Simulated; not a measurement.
# C4H7FOS: results and run times by method

C4H7FOS (SMILES FC1(S)CCCO1) has 14 atoms, and is taken here as neutral and with spin multiplicity 1. A run at the CCSD(T)/def2-SVP level (137 basis functions) finished in 53 s, on 2 threads of an Arm Neoverse V1. Every run below took under a minute.

Neighbour distances include: C–S 1.83 Å, C–F 1.39 Å, C–O 1.38 to 1.44 Å, C–C 1.53 Å. Single points, run with an electronic-structure code. Hardware for each run: 2 threads of an Arm Neoverse V1.

| Method | Basis | Energy (hartree) | Correlation energy (hartree) | Wall time | Notes |
| --- | --- | --- | --- | --- | --- |
| MP2 | def2-TZVPP (326 functions) | −728.84560 | −1.32902 | 17 s | 11 frozen orbitals |
| CCSD(T) | def2-SVP (137 functions) | −728.13194 | −1.14109 | 53 s | 11 frozen orbitals |

No cost ratio is given, since the runs differ in settings.

Another geometry was used too. Neighbour distances include: C–S 1.83 Å, C–F 1.39 Å, C–O 1.37 to 1.43 Å, C–C 1.53 Å. Single point, computed with an electronic-structure code. Settings: def2-SVP (137 functions); no search from other starts. r²SCAN-D4 took 3.9 s on 2 threads of an Arm Neoverse V1. Result: energy −729.31999 hartree, HOMO–LUMO gap 6.14 eV.

The CCSD(T)/def2-SVP run was launched with `dft run input.yaml --threads 2 --pin off --max-ram 5220MiB --events-out events.jsonl --progress --plain --runs-dir runs`.

Each time is the wall time of a single run on a host shared with other jobs, which makes it rough. The program was a development build of December 2026, and later builds may differ in speed. Unless noted, its times include a search for a lower state from other starts. Results belong to these settings; their convergence is not shown here.
